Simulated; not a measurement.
# What PBE and CCSD(T) cost for C5H8O

C5H8O has 14 atoms, and is taken here as neutral and with spin multiplicity 1. A run at the CCSD(T)/def2-SVP level (124 basis functions) finished in 5.7 s, on 8 threads of an Arm Neoverse V2. Every run below took under ten seconds.

Neighbour distances: C–O 1.21 Å, C–C 1.46 to 1.53 Å, C–H 1.10 to 1.12 Å. Single points, run with an electronic-structure code. Settings: def2-SVP (124 functions). Hardware for each run: 8 threads of an Arm Neoverse V2.

| Method | Energy (hartree) | Correlation energy (hartree) | Wall time | Notes |
| --- | --- | --- | --- | --- |
| PBE | −269.89356 | – | 0.62 s |  |
| SVWN5 | −267.87122 | – | 0.38 s |  |
| r²SCAN | −270.07555 | – | 1.0 s |  |
| HF | −268.53896 | – | 0.26 s |  |
| B3LYP | −270.24288 | – | 0.73 s |  |
| PBE0-D4 | −269.92835 | – | 0.63 s |  |
| ωB97M-V | −270.11060 | – | 2.5 s |  |
| B2PLYP | −269.94242 | – | 1.1 s | 6 frozen orbitals |
| MP2 | −269.37966 | −0.84069 | 0.56 s | 6 frozen orbitals |
| RPA@PBE | −269.86618 | −1.38590 | 1.6 s | 6 frozen orbitals |
| CCSD(T) | −269.47426 | −0.93529 | 5.7 s | 6 frozen orbitals |

At the same numerical settings on the same kind of machine, B2PLYP took about as long as r²SCAN. No ratio to r²SCAN is drawn for the other higher levels, because of different settings, searches for a lower state, a very short run or possibly different loads on the hosts. MP2 gives 90 % of the correlation energy of CCSD(T).

The CCSD(T) run was launched with `dft run job.yaml --threads 8 --pin off --max-ram 17400MiB --events-out events.jsonl --progress --plain --runs-dir runs`.

Each time is the wall time of a single run on a shared host, where other jobs can slow it. The times of the program are those of a development build of December 2026. Unless noted, its times include a search for a lower state from other starts. Results belong to these settings; their convergence is not shown here.
